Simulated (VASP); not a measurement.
# CrGe: results and run times by method

The system is a crystal of composition CrGe. A relaxation of cell and atoms at the r²SCAN level (2 atoms, 13×13×13 k mesh) took 24 min in VASP, with 1 MPI rank on an Intel Xeon Platinum 8481C (Sapphire Rapids).

Starting cell: 2 atoms, space group Fm-3m, edges of 3.500 Å, angles of 60°, 15.16 Å³ per atom. Relaxations of cell and atoms, run with VASP 6.6.1. Further output: populations. Settings: spin-polarised.

| Method | Basis | k mesh | Relaxed volume (Å³/atom) | Gap (eV) | Net moment (μB) | Wall time | Hardware |
| --- | --- | --- | --- | --- | --- | --- | --- |
| LDA | PAW (Cr_pv, Ge_d), 500 eV | 14×14×14 | 14.42 | none | 1.89 | 3.1 min | 1 MPI rank, Intel Xeon Platinum 8559C (Emerald Rapids) |
| r²SCAN | PAW (Cr_pv, Ge_d), 600 eV | 13×13×13 | 16.11 | none | 2.46 | 24 min | 1 MPI rank, Intel Xeon Platinum 8481C (Sapphire Rapids) |

No cost ratio is given, since the runs differ in hardware and settings. The time of r²SCAN includes a first step with PBE, which took 97 s. A busy host probably lengthened the run of LDA.

Each step of the r²SCAN run was launched with `mpirun -np 1 vasp_std > vasp.out`.

Each time is the wall time of a single run on a shared host, where other jobs can slow it. The results hold for the settings shown, and need not be converged.
